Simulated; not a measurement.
# The cost of calculations on Hg4CdSe5

The system is a crystal of composition Hg4CdSe5. A relaxation of cell and atoms at the r²SCAN+rVV10 level (10 atoms, 8×8×8 k mesh) took 6.7 min, on 4 threads of an AMD EPYC (Zen 3). Every run below took under ten minutes.

Starting cell: 10 atoms, space group I-4m2, edges of 15.555 Å, angles of 164°, 164° and 22.7°, 28.70 Å³ per atom. Relaxation of cell and atoms, run with an electronic-structure code. Settings: plane waves to 500 eV with PAW; an 8×8×8 k mesh; no spin polarisation. r²SCAN+rVV10 took 6.7 min on 4 threads of an AMD EPYC (Zen 3). Result: relaxed volume 28.88 Å³/atom, no gap.

Starting cell: 10 atoms, space group I-4m2, edges of 15.960 Å, angles of 164°, 164° and 22.6°, 30.72 Å³ per atom. Relaxation of cell and atoms, run with an electronic-structure code. Settings: plane waves to 420 eV with PAW; a 6×6×6 k mesh; no spin polarisation. PBEsol took 2.3 min on 4 threads of an AMD EPYC (Zen 3). Result: relaxed volume 28.70 Å³/atom, no gap.

The r²SCAN+rVV10 run was launched with `dft run input.yaml --threads 4 --pin off --max-ram 4608MiB --backend cpu --events-out ev --progress --plain --runs-dir out`.

Times are wall-clock times, each measured once on a shared host, where other jobs can slow it. The times of the program are those of a development build of December 2026. Results belong to these settings; their convergence is not shown here.
